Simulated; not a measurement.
# What PBE and MP2 cost for C9H15NO

C9H15NO has 26 atoms, and is taken here as neutral and with spin multiplicity 1. A run at the MP2/def2-SVP level (229 basis functions) took 8.5 s, on 4 threads of an Arm Neoverse V1, building on an earlier run. Every run below took under a minute.

Neighbour distances include: C–O 1.44 Å, C–N 1.37 to 1.46 Å, C–C 1.37 to 1.53 Å, O–H 0.98 Å. Single points, computed with an electronic-structure code. Settings: no search from other starts. Each one ran with 4 threads of an Arm Neoverse V1.

| Method | Basis | Energy (hartree) | Correlation energy (hartree) | HOMO–LUMO gap (eV) | Dipole (D) | Wall time | Notes |
| --- | --- | --- | --- | --- | --- | --- | --- |
| PBE-D4 | def2-TZVP (431 functions) | −481.52020 | – | 3.11 | 1.68 | 11 s | started from an earlier run; also forces |
| revPBE-D4 | def2-TZVP (431 functions) | −482.04828 | – | 3.13 | – | 9.5 s | started from an earlier run |
| B97M-V | def2-TZVP (431 functions) | −482.09173 | – | 3.45 | – | 39 s | started from an earlier run |
| r²SCAN-D4 | def2-TZVP (431 functions) | −481.84011 | – | 3.38 | 1.70 | 19 s | started from an earlier run; also forces |
| HF | 6-31G (129 functions) | −478.61457 | – | 10.84 | – | 1.7 s |  |
| B3LYP-D4 | 6-31G (129 functions) | −481.84199 | – | 4.69 | – | 3.7 s |  |
| PBE0-D4 | def2-TZVP (431 functions) | −481.56376 | – | 4.93 | – | 19 s | started from an earlier run |
| MP2 | def2-SVP (229 functions) | −480.05960 | −1.59163 | – | – | 8.5 s | 11 frozen orbitals; started from an earlier run |

With matching settings and hardware, B3LYP-D4/6-31G took about 2.2 times as long as HF/6-31G. No ratio to HF/6-31G is drawn for PBE0-D4/def2-TZVP or MP2/def2-SVP, since the runs differ in settings.

The MP2/def2-SVP run was launched with `dft run in.yaml --threads 4 --pin off --events-out ev --progress --plain --max-ram 6963MiB`.

Each time is the wall time of a single run on a host shared with other jobs, which makes it rough. The program was a development build of December 2026, and later builds may differ in speed. Results belong to these settings; their convergence is not shown here.
